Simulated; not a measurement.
# BN2H at 15 levels of theory: results, times and hardware

BN2H has 4 atoms, and is taken here with a charge of +1 and with spin multiplicity 2. A run at the CCSDT(Q)/cc-pVDZ level (47 basis functions) finished in 2.7 min, on 1 thread of an Arm Neoverse V2. Every run below took under five minutes.

Neighbour distances: B–N 1.25 to 1.40 Å, N–H 0.99 Å. Single points, run with an electronic-structure code.

| Method | Basis | Energy (hartree) | Correlation energy (hartree) | Wall time | Hardware | Notes |
| --- | --- | --- | --- | --- | --- | --- |
| PBE | cc-pVDZ (47 functions) | −134.29493 | – | 5.5 s | 1 thread, Arm Neoverse V2 | unrestricted |
| B97M-V | cc-pVDZ (47 functions) | −134.45830 | – | 17 s | 1 thread, Arm Neoverse V2 | unrestricted |
| r²SCAN | cc-pVDZ (47 functions) | −134.38707 | – | 8.5 s | 1 thread, Arm Neoverse V2 | unrestricted; also forces |
| HF | cc-pVDZ (47 functions) | −133.77569 | – | 1.1 s | 1 thread, Arm Neoverse V2 | unrestricted |
| B3LYP | cc-pVDZ (47 functions) | −134.46401 | – | 4.0 s | 1 thread, Arm Neoverse V2 | unrestricted |
| CAM-B3LYP | cc-pVDZ (47 functions) | −134.39111 | – | 4.3 s | 1 thread, Arm Neoverse V2 | unrestricted |
| ωB97M-V | cc-pVDZ (47 functions) | −134.41729 | – | 13 s | 1 thread, Arm Neoverse V2 | unrestricted; also forces |
| B2PLYP | cc-pVDZ (47 functions) | −134.32795 | – | 6.0 s | 1 thread, Arm Neoverse V2 | 3 frozen orbitals; unrestricted |
| MP2 | cc-pVDZ (47 functions) | −134.04527 | −0.36622 | 0.18 s | 1 thread, Arm Neoverse V2 | 3 frozen orbitals; restricted open-shell; no search from other starts |
| RPA@PBE | cc-pVDZ (47 functions) | −134.26494 | −0.57650 | 7.0 s | 1 thread, Arm Neoverse V2 | 3 frozen orbitals; unrestricted |
| SC-NEVPT2(9,7) | 6-31G (29 functions) | −133.90053 | – | 3.5 s | 1 thread, Arm Neoverse V2 | restricted open-shell |
| CCSD | cc-pVDZ (47 functions) | −134.09090 | −0.31521 | 12 s | 1 thread, Arm Neoverse V2 | 3 frozen orbitals; unrestricted |
| CCSD(T) | def2-TZVPP (107 functions) | −134.21481 | −0.40034 | 14 s | 1 × NVIDIA H100 + 2 threads, AMD EPYC 7R13 (Zen 3) | 3 frozen orbitals; unrestricted |
| BCCD(T) | cc-pVDZ (47 functions) | −134.10293 | −0.32724 | 13 s | 1 thread, Arm Neoverse V2 | 3 frozen orbitals; unrestricted |
| CCSDT(Q) | cc-pVDZ (47 functions) | −134.11299 | −0.33729 | 2.7 min | 1 thread, Arm Neoverse V2 | 3 frozen orbitals; unrestricted |

No ratio to PBE/cc-pVDZ is drawn for the higher levels, because of different hardware or settings or searches for a lower state. ⟨S²⟩ of the unrestricted determinant reaches 1.71, against 0.75 for a pure spin state. The T1 diagnostic reaches 0.083, so coupled cluster is less dependable here than usual.

The CCSDT(Q)/cc-pVDZ run was launched with `dft run in.yaml --threads 1 --pin off --events-out ev --progress --plain --max-ram 2393MiB`.

Each time is the wall time of a single run on a host shared with other jobs, which makes it rough. Other jobs may have used the GPU too. The times of the program are those of a development build of December 2026. Unless noted, its times include a search for a lower state from other starts. The results hold for the settings shown, and need not be converged.
